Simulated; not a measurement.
KAlCl3 at 6 levels of theory: results, times and hardware

KAlCl3 has 5 atoms, and is taken here with a charge of +1 and with spin multiplicity 1. A run at the CCSD(T)/def2-TZVPPD level (237 basis functions) took 97 s, on 4 threads of an Arm Neoverse V2.

Neighbour distances: K–Cl 3.59 Å, Al–Cl 2.04 to 2.10 Å. Single points, run with an electronic-structure code. Settings: def2-TZVPPD (237 functions). Each run used 4 threads of an Arm Neoverse V2.

Method     Energy (hartree)  Correlation energy (hartree)  HOMO–LUMO gap (eV)  Wall time  Notes
PBE-D4     −2222.14331       –                             –                   2.8 s
r²SCAN-D4  −2222.91440       –                             –                   6.5 s
B3LYP-D4   −2223.14494       –                             –                   4.8 s
PBE0-D4    −2222.32788       –                             7.68                4.8 s
ωB97M-V    −2222.96146       –                             –                   13 s
CCSD(T)    −2220.58771       −0.87481                      –                   97 s       25 frozen orbitals

At the same numerical settings on the same kind of machine, r²SCAN-D4 took about 2.3 times as long as PBE-D4, ωB97M-V about 4.6 times and CCSD(T) about 35 times.

The CCSD(T) run was launched with:
    dft run in.yaml --threads 4 --pin off --events-out ev --progress --plain --max-ram 9574MiB

Each time is the wall time of a single run on a shared host, where other jobs can slow it. The program was a development build of December 2026, and later builds may differ in speed. Unless noted, its times include a search for a lower state from other starts. Results belong to these settings; their convergence is not shown here.
